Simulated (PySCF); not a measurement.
# How long does PBE0 take for C6H10BP?

C6H10BP (SMILES C#CCB(P)C(=C)C) has 18 atoms, and is taken here as neutral and with spin multiplicity 1. An NMR calculation at the PBE0/pcSseg-1 level (193 basis functions) needed 29 s in PySCF, on 1 thread of an Arm Neoverse V1. Every run below took under a minute.

Neighbour distances include: B–P 1.89 Å, C–C 1.20 to 1.51 Å, B–C 1.55 to 1.59 Å, P–H 1.38 Å. NMR calculations, run with PySCF 2.14.0 (with in-house routines). Settings: pcSseg-1 (193 functions); density fitting. Hardware for each run: 1 thread of an Arm Neoverse V1.
- BLYP (continuum solvent, dimethylsulfoxide): 45 s; mean C shielding 94.4 ppm, mean H shielding 28.65 ppm, HOMO–LUMO gap 3.38 eV
- PBE0 (also field gradients): 29 s; mean C shielding 102.4 ppm, mean H shielding 28.64 ppm, HOMO–LUMO gap 5.25 eV

No cost ratio is given, since the runs differ in settings.

Times are wall-clock times, each measured once on a host shared with other jobs, which makes it rough. The results hold for the settings shown, and need not be converged.
